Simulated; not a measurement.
# How long does r²SCAN take for MoCu3?

The system is a crystal of composition MoCu3. A relaxation of cell and atoms at the r²SCAN level (4 atoms, 12×12×12 k mesh) needed 1.9 min, on 1 thread of an Arm Neoverse V1.

Starting cell: 4 atoms, space group Pm-3m, edges of 3.729 Å, angles of 90°, 12.97 Å³ per atom. Relaxations of cell and atoms, computed with an electronic-structure code. Settings: a 12×12×12 k mesh; no spin polarisation. Each run used 1 thread of an Arm Neoverse V1.

| Method | Basis | Relaxed volume (Å³/atom) | Gap (eV) | Wall time |
| --- | --- | --- | --- | --- |
| PBE | PAW, 420 eV | 13.26 | none | 49 s |
| r²SCAN | PAW, 500 eV | 12.85 | none | 1.9 min |

No ratio is drawn from the two times, since the runs differ in settings.

The r²SCAN run was launched with `dft run input.yaml --threads 1 --pin off --max-ram 2560MiB --backend cpu --events-out ev --progress --plain --runs-dir out`.

Times are wall-clock times, each measured once on a host shared with other jobs, which makes it rough. The program was a development build of December 2026, and later builds may differ in speed. The results hold for the settings shown, and need not be converged.
